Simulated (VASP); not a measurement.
# What PBEsol and r²SCAN cost for Mo3Ru12S6

The system is an interface cell of composition Mo3Ru12S6. A run at the r²SCAN level (21 atoms, 6×6×1 k mesh) took 94 min in VASP, with 1 MPI rank on an AMD EPYC (Zen 5).

Cell: 21 atoms, edges of 5.413, 5.413 and 24.257 Å, angles of 90°, 90° and 120°. Single point with forces and stress, computed with VASP 6.6.1. Settings: plane waves to 400 eV with PAW (Mo_sv, Ru_pv, S); a 6×6×1 k mesh; no spin polarisation. PBEsol-D4 took 40 min with 1 MPI rank on an AMD EPYC (Zen 5). Result: no gap, largest force 0.057 eV/Å.

Another structure of this composition: 21 atoms, edges of 5.514, 5.514 and 24.290 Å, angles of 90°, 90° and 120°. Single point with forces and stress, run with VASP 6.6.1. Settings: plane waves to 440 eV with PAW (Mo_sv, Ru_pv, S); a 6×6×1 k mesh; no spin polarisation. r²SCAN took 94 min with 1 MPI rank on an AMD EPYC (Zen 5). Result: no gap, largest force 0.198 eV/Å.

The time of r²SCAN includes a first step with PBE, which took 34 min.

Each step of the r²SCAN run was launched with `mpirun -np 1 vasp_std > vasp.out`.

Times are wall-clock times, each measured once on a host shared with other jobs, which makes it rough. Results belong to these settings; their convergence is not shown here.
